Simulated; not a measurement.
# Zn31Se33 at 2 levels of theory: results, times and hardware

The system is a supercell of composition Zn31Se33 with a charge of +3 per cell. A run at the HSE06 level (64 atoms, 1×1×1 shifted k mesh) needed 2.7 min, on one NVIDIA GB200 GPU and 8 threads of an Arm Neoverse V2. Every run below took under five minutes.

Cell: 64 atoms, edges of 11.267 Å, angles of 90°, 22.35 Å³ per atom. Single point with forces, populations and analysis of states, computed with an electronic-structure code. Settings: plane waves to 420 eV with PAW; a 1×1×1 shifted k mesh; spin-polarised; symmetry off. HSE06 took 2.7 min on one NVIDIA GB200 GPU and 8 threads of an Arm Neoverse V2. Result: largest force 0.347 eV/Å.

At one k point in this cell, the results of HSE06 may be off.

Starting cell: 64 atoms, edges of 11.267 Å, angles of 90°, 22.35 Å³ per atom. Its atoms' positions may differ from those above. Relaxation of the atoms, run with an electronic-structure code. Further output: populations. Settings: plane waves to 420 eV with PAW; a 1×1×1 shifted k mesh; spin-polarised; symmetry off. PBEsol took 8.7 s on one NVIDIA GB200 GPU and 8 threads of an Arm Neoverse V2. Result: no gap, net moment 0.29 μB.

The HSE06 run was launched with `dft run in.yaml --threads 8 --pin off --max-ram 118750MiB --runs-dir r --events-out ev --progress --plain --backend cuda --devices 0, --max-vram 170GiB`.

Each time is the wall time of a single run on a shared host, where other jobs can slow it. Other jobs may have used the GPU too. The times of the program are those of a development build of December 2026. With spin, its times can include a search for a lower state. The 1×1×1 mesh is coarse, and a denser one would cost more. The results hold for the settings shown, and need not be converged.
